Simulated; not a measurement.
C5H2BrF3 at 2 levels of theory: results, times and hardware

C5H2BrF3 (SMILES FC(Br)=CC#CC(F)F) has 11 atoms, and is taken here as neutral and with spin multiplicity 1. A run at the r²SCAN-D4/def2-SVP level (154 basis functions) finished in 2.1 s, on 4 threads of an Arm Neoverse V1. Every run below took under ten seconds.

Neighbour distances: C–Br 1.88 Å, C–F 1.33 to 1.36 Å, C–C 1.20 to 1.45 Å, C–H 1.08 to 1.10 Å. Single points, run with an electronic-structure code. Hardware for each run: 4 threads of an Arm Neoverse V1.

Method     Basis                     Energy (hartree)  Wall time  Notes
r²SCAN-D4  def2-SVP (154 functions)  −3064.38529       2.1 s      no search from other starts
HF         STO-3G (60 functions)     −3026.84777       0.30 s

No cost ratio is given, since the runs differ in settings.

The r²SCAN-D4/def2-SVP run was launched with:
    dft run input.yaml --threads 4 --pin off --max-ram 7830MiB --events-out events.jsonl --progress --plain --runs-dir runs

Times are wall-clock times, each measured once on a host shared with other jobs, which makes it rough. The times of the program are those of a development build of December 2026. Unless noted, its times include a search for a lower state from other starts. Results belong to these settings; their convergence is not shown here.
